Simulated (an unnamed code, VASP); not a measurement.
# HgCd3Se4 at 2 levels of theory: results, times and hardware

The system is a crystal of composition HgCd3Se4. A relaxation of cell and atoms at the r²SCAN+rVV10 level (8 atoms, 4×6×4 k mesh) needed 3.1 min in the unnamed code, on 4 threads of an Arm Neoverse V1.

Starting cell: 8 atoms, space group Pm, edges of 7.039, 4.315 and 7.458 Å, angles of 90°, 28.32 Å³ per atom. Relaxation of cell and atoms, run with the unnamed code. Settings: plane waves to 500 eV with PAW; a 4×6×4 k mesh; no spin polarisation. r²SCAN+rVV10 took 3.1 min on 4 threads of an Arm Neoverse V1. Result: relaxed volume 28.56 Å³/atom, gap 0.57 eV.

The cell is the same as at the start above. Single point with forces and stress, run with VASP 6.6.1. Settings: plane waves to 500 eV with PAW (Cd, Hg, Se); a 4×6×4 k mesh; no spin polarisation; PBEsol, with 1 MPI rank on an AMD EPYC (Zen 5). Result: gap 0.10 eV, pressure 0.3 GPa, largest force 0.007 eV/Å.

The r²SCAN+rVV10 run was launched with `dft run input.yaml --threads 4 --pin off --max-ram 4608MiB --backend cpu --events-out ev --progress --plain --runs-dir out`.

Times are wall-clock times, each measured once on a host shared with other jobs, which makes it rough. The unnamed code was a development build of December 2026, and later builds may differ in speed. Gaps are read on the k mesh, which can miss the band edges. The results hold for the settings shown, and need not be converged.
